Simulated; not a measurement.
What PBE and CCSD(T) cost for AlBSiH4O

AlBSiH4O has 8 atoms, and is taken here as neutral and with spin multiplicity 1. A run at the CCSD(T)/def2-TZVPP level (202 basis functions) finished in 53 s, on 2 threads of an Arm Neoverse V2. Every run below took under a minute.

Neighbour distances include: Al–Si 2.42 Å, Si–O 1.64 Å, B–Si 1.84 Å, Al–B 2.00 Å. Single points, run with an electronic-structure code. Settings: def2-TZVPP (202 functions). Hardware for each run: 2 threads of an Arm Neoverse V2.

Method     Energy (hartree)  Correlation energy (hartree)  HOMO–LUMO gap (eV)  Wall time  Notes
PBE-D4     −634.03207        –                             –                   2.4 s
r²SCAN-D4  −634.32796        –                             –                   5.5 s
B3LYP-D4   −634.48794        –                             –                   3.4 s
PBE0-D4    −634.08396        –                             4.71                3.6 s
ωB97M-V    −634.35176        –                             –                   12 s
CCSD(T)    −633.34633        −0.60886                      –                   53 s       12 frozen orbitals

On like hardware and at like settings, r²SCAN-D4 took about 2.3 times as long as PBE-D4, ωB97M-V about 5.0 times and CCSD(T) about 22 times.

The CCSD(T) run was launched with:
    dft run in.yaml --threads 2 --pin off --events-out ev --progress --plain --max-ram 4352MiB

Each time is the wall time of a single run on a shared host, where other jobs can slow it. The program was a development build of December 2026, and later builds may differ in speed. Unless noted, its times include a search for a lower state from other starts. The results hold for the settings shown, and need not be converged.
